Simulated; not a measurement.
# What PBE and CCSD(T) cost for NaBSiH4O

NaBSiH4O has 8 atoms, and is taken here as neutral and with spin multiplicity 1. A run at the CCSD(T)/def2-TZVPP level (192 basis functions) finished in 24 s, on 2 threads of an AMD EPYC 9B45 (Zen 5).

Neighbour distances include: Na–Si 3.07 Å, Si–O 1.72 Å, Na–O 2.30 Å, B–Si 1.98 Å. Single points, run with an electronic-structure code. Settings: def2-TZVPP (192 functions). Each run used 2 threads of an AMD EPYC 9B45 (Zen 5).
- PBE-D4: 1.1 s; energy −553.90360 hartree
- r²SCAN-D4: 1.9 s; energy −554.18060 hartree
- B3LYP-D4: 1.2 s; energy −554.34773 hartree
- PBE0-D4: 1.3 s; energy −553.95309 hartree, HOMO–LUMO gap 2.79 eV
- ωB97M-V: 4.3 s; energy −554.21427 hartree
- CCSD(T) (8 frozen orbitals): 24 s; energy −553.39780 hartree, correlation energy −0.70473 hartree

On like hardware and at like settings, r²SCAN-D4 took about 1.8 times as long as PBE-D4, ωB97M-V about 4.1 times and CCSD(T) about 23 times.

The CCSD(T) run was launched with `dft run in.yaml --threads 2 --pin off --events-out ev --progress --plain --max-ram 4352MiB`.

Times are wall-clock times, each measured once on a shared host, where other jobs can slow it. The times of the program are those of a development build of December 2026. Unless noted, its times include a search for a lower state from other starts. Results belong to these settings; their convergence is not shown here.
